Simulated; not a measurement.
# Sr2Si: results and run times by method

The system is a crystal of composition Sr2Si. A relaxation of cell and atoms at the r²SCAN+rVV10 level (3 atoms, 6×6×4 k mesh) needed 89 s, on 2 threads of an Intel Xeon Platinum 8259CL (Cascade Lake).

Starting cell: 3 atoms, space group P-6m2, edges of 4.122, 4.122 and 8.206 Å, angles of 90°, 90° and 120°, 40.25 Å³ per atom. Relaxation of cell and atoms, computed with an electronic-structure code. Settings: plane waves to 500 eV with PAW; a 6×6×4 k mesh; no spin polarisation. r²SCAN+rVV10 took 89 s on 2 threads of an Intel Xeon Platinum 8259CL (Cascade Lake). Result: relaxed volume 43.62 Å³/atom, no gap.

Starting cell: 6 atoms, space group P1, edges of 4.169, 8.152 and 8.164 Å, angles of 90°, 90° and 120.4°, 39.87 Å³ per atom. Relaxation of cell and atoms, run with an electronic-structure code. Settings: plane waves to 420 eV with PAW; a 6×6×2 k mesh; no spin polarisation. PBEsol took 8.5 min on 2 threads of an Intel Xeon Platinum 8259CL (Cascade Lake). Result: relaxed volume 37.45 Å³/atom, no gap.

The r²SCAN+rVV10 run was launched with `dft run input.yaml --threads 2 --pin off --max-ram 2211MiB --backend cpu --events-out ev --progress --plain --runs-dir out`.

Times are wall-clock times, each measured once on a host shared with other jobs, which makes it rough. The program was a development build of December 2026, and later builds may differ in speed. Results belong to these settings; their convergence is not shown here.
